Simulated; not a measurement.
# Timings for C7H7FO: r²SCAN, CCSD(T) and more

C7H7FO (SMILES C=c1oc(C)c(F)c1=C) has 16 atoms, and is taken here as neutral and with spin multiplicity 1. A run at the CCSD(T)/def2-SVP level (161 basis functions) took 57 s, on 4 threads of an Arm Neoverse V2.

Neighbour distances: C–F 1.33 Å, C–O 1.38 to 1.39 Å, C–C 1.34 to 1.48 Å, C–H 1.09 to 1.10 Å. Single points, run with an electronic-structure code. Each one ran with 4 threads of an Arm Neoverse V2.

| Method | Basis | Energy (hartree) | Correlation energy (hartree) | Wall time | Notes |
| --- | --- | --- | --- | --- | --- |
| MP2 | def2-TZVPP (377 functions) | −445.14467 | −1.58691 | 14 s | 9 frozen orbitals |
| CCSD(T) | def2-SVP (161 functions) | −444.43250 | −1.38712 | 57 s | 9 frozen orbitals |

No cost ratio is given, since the runs differ in settings.

Another geometry was used too. Neighbour distances: C–F 1.34 Å, C–O 1.37 to 1.38 Å, C–C 1.33 to 1.48 Å, C–H 1.07 to 1.09 Å. Single point, computed with an electronic-structure code. Settings: def2-SVP (161 functions); no search from other starts. r²SCAN-D4 took 1.9 s on 4 threads of an Arm Neoverse V2. Result: energy −445.39233 hartree.

The CCSD(T)/def2-SVP run was launched with `dft run input.yaml --threads 4 --pin off --max-ram 7830MiB --events-out events.jsonl --progress --plain --runs-dir runs`.

Each time is the wall time of a single run on a shared host, where other jobs can slow it. The times of the program are those of a development build of December 2026. Unless noted, its times include a search for a lower state from other starts. The results hold for the settings shown, and need not be converged.
